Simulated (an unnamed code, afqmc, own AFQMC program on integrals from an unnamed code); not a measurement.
# Timings for AlBPH: PBE, CCSDT(Q) and more

AlBPH has 4 atoms, and is taken here with a charge of +1 and with spin multiplicity 2. A run at the CCSDT(Q)/cc-pVDZ level (55 basis functions) took 3.3 min in the unnamed code, on 1 thread of an Intel Xeon at 2.5 GHz.

Neighbour distances: Al–P 2.41 Å, B–P 1.90 Å, P–H 1.42 Å. Single points, computed with the unnamed code.

| Method | Basis | Energy (hartree) | Correlation energy (hartree) | Wall time | Hardware | Notes |
| --- | --- | --- | --- | --- | --- | --- |
| LDA | cc-pVDZ (55 functions) | −606.20689 | – | 4.8 s | 1 thread, Intel Xeon at 2.5 GHz | unrestricted |
| PBE | cc-pVDZ (55 functions) | −608.48533 | – | 10 s | 1 thread, Intel Xeon at 2.5 GHz | unrestricted |
| r²SCAN | cc-pVDZ (55 functions) | −608.74315 | – | 10 s | 1 thread, Intel Xeon at 2.5 GHz | unrestricted |
| HF | cc-pVDZ (55 functions) | −607.55363 | – | 13 s | 1 thread, Intel Xeon at 2.5 GHz | unrestricted |
| B3LYP | cc-pVDZ (55 functions) | −608.85863 | – | 7.0 s | 1 thread, Intel Xeon at 2.5 GHz | unrestricted |
| PBE0 | cc-pVDZ (55 functions) | −608.53563 | – | 6.5 s | 1 thread, Intel Xeon at 2.5 GHz | unrestricted |
| ωB97M-V | cc-pVDZ (55 functions) | −608.76957 | – | 21 s | 1 thread, Intel Xeon at 2.5 GHz | unrestricted |
| B2PLYP | cc-pVDZ (55 functions) | −608.53891 | – | 14 s | 1 thread, Intel Xeon at 2.5 GHz | 11 frozen orbitals; unrestricted |
| MP2 | cc-pVDZ (55 functions) | −607.74231 | −0.18870 | 14 s | 1 thread, Intel Xeon at 2.5 GHz | 11 frozen orbitals; unrestricted; density fitting |
| RPA@PBE | cc-pVDZ (55 functions) | −607.93242 | −0.41564 | 16 s | 1 thread, Intel Xeon at 2.5 GHz | 11 frozen orbitals; unrestricted |
| SC-NEVPT2(9,9) | cc-pVDZ (55 functions) | −607.75898 | – | 70 s | 1 thread, Intel Xeon at 2.5 GHz | frozen core; restricted open-shell |
| CCSD | cc-pVDZ (55 functions) | −607.79352 | −0.23989 | 63 s | 1 thread, Intel Xeon at 2.5 GHz | 11 frozen orbitals; unrestricted |
| CCSD(T) | cc-pVDZ (55 functions) | −607.80598 | −0.25235 | 67 s | 1 thread, Intel Xeon at 2.5 GHz | 11 frozen orbitals; unrestricted |
| CCSD(T) | def2-TZVPP (129 functions) | −607.86678 | −0.29744 | 1.8 min | 1 thread, Arm Neoverse V1 | 11 frozen orbitals; unrestricted |
| CCSDT(Q) | cc-pVDZ (55 functions) | −607.81097 | −0.25734 | 3.3 min | 1 thread, Intel Xeon at 2.5 GHz | 11 frozen orbitals; unrestricted |

No ratio to PBE/cc-pVDZ is drawn for the higher levels, because of different hardware or settings or searches for a lower state. ⟨S²⟩ of the unrestricted determinant reaches 1.20, against 0.75 for a pure spin state. CCSDT(Q)/cc-pVDZ lies 4.99 millihartree below CCSD(T)/cc-pVDZ. The T1 diagnostic reaches 0.084, so coupled cluster is less dependable here than usual.

The geometry is the same as above. Single point, run with afqmc (an in-house AFQMC program). Settings: cc-pVDZ (55 functions); unrestricted; 11 correlated electrons; integrals made beforehand. AFQMC/CISD (phaseless, with the CISD trial state; statistical error 0.91 millihartree) result: energy −607.81017 hartree.

The CCSDT(Q)/cc-pVDZ run was launched with `dft run in.yaml --threads 1 --pin off --events-out ev --progress --plain --max-ram 2393MiB`.

Times are wall-clock times, each measured once on a host shared with other jobs, which makes it rough. The times of the unnamed code are those of a development build of December 2026. Unless noted, its times include a search for a lower state from other starts. Results belong to these settings; their convergence is not shown here.
